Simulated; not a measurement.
# C2H5F2InO: results and run times by method

C2H5F2InO (SMILES C[CH](F)[In]([OH])[F]) has 11 atoms, and is taken here as neutral and with spin multiplicity 1. A run at the r²SCAN-D4/def2-SVP level (121 basis functions) took 3.6 s, on 2 threads of an Arm Neoverse V2. Every run below took under ten seconds.

Neighbour distances include: In–F 2.01 Å, In–O 1.96 Å, In–C 2.31 Å, C–F 1.37 Å. Single points, run with an electronic-structure code. Each run used 2 threads of an Arm Neoverse V2.

| Method | Basis | Energy (hartree) | HOMO–LUMO gap (eV) | Wall time | Notes |
| --- | --- | --- | --- | --- | --- |
| r²SCAN-D4 | def2-SVP (121 functions) | −543.90590 | 4.41 | 3.6 s | no search from other starts; core potential |
| HF | STO-3G (57 functions) | −6030.50627 | – | 0.91 s |  |

No ratio is drawn from the two times, since the runs differ in settings.

The r²SCAN-D4/def2-SVP run was launched with `dft run input.yaml --threads 2 --pin off --max-ram 5220MiB --events-out events.jsonl --progress --plain --runs-dir runs`.

Each time is the wall time of a single run on a host shared with other jobs, which makes it rough. The times of the program are those of a development build of December 2026. Unless noted, its times include a search for a lower state from other starts. Results belong to these settings; their convergence is not shown here.
